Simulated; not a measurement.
What PBE and PBE0 cost for TaNH3F5

TaNH3F5 has 10 atoms, and is taken here as neutral and with spin multiplicity 1. A geometry optimisation at the PBE0-D4/def2-SVP level (131 basis functions) needed 59 s, on 4 threads of an Arm Neoverse V1. Every run below took under a minute.

Neighbour distances at the start: Ta–F 1.85 to 1.88 Å, Ta–N 2.11 Å, F–H 0.93 Å, N–H 1.02 Å. No bond of normal length joins TaNH2F4 and HF, which come within 2.25 Å. Geometry optimisation, run with an electronic-structure code. Settings: def2-SVP (131 functions); core potential. PBE0-D4 took 59 s on 4 threads of an Arm Neoverse V1. Result: energy −612.20531 hartree, dipole 5.07 D.

Neighbour distances at the start: Ta–F 1.87 to 1.90 Å, Ta–N 2.10 Å, F–H 0.94 Å, N–H 1.02 to 1.03 Å. No bond of normal length joins TaNH2F4 and HF, which come within 2.25 Å. Geometry optimisation, computed with an electronic-structure code. Settings: def2-SVP (131 functions); core potential. PBE took 26 s on 4 threads of an Arm Neoverse V1. Result: energy −612.25947 hartree, dipole 4.98 D.

The PBE0-D4 run was launched with:
    dft run input.yaml --threads 4 --pin off --max-ram 5120MiB --backend cpu --events-out ev --progress --plain --runs-dir out

Each time is the wall time of a single run on a host shared with other jobs, which makes it rough. The program was a development build of December 2026, and later builds may differ in speed. Unless noted, its times include a search for a lower state from other starts. The results hold for the settings shown, and need not be converged.
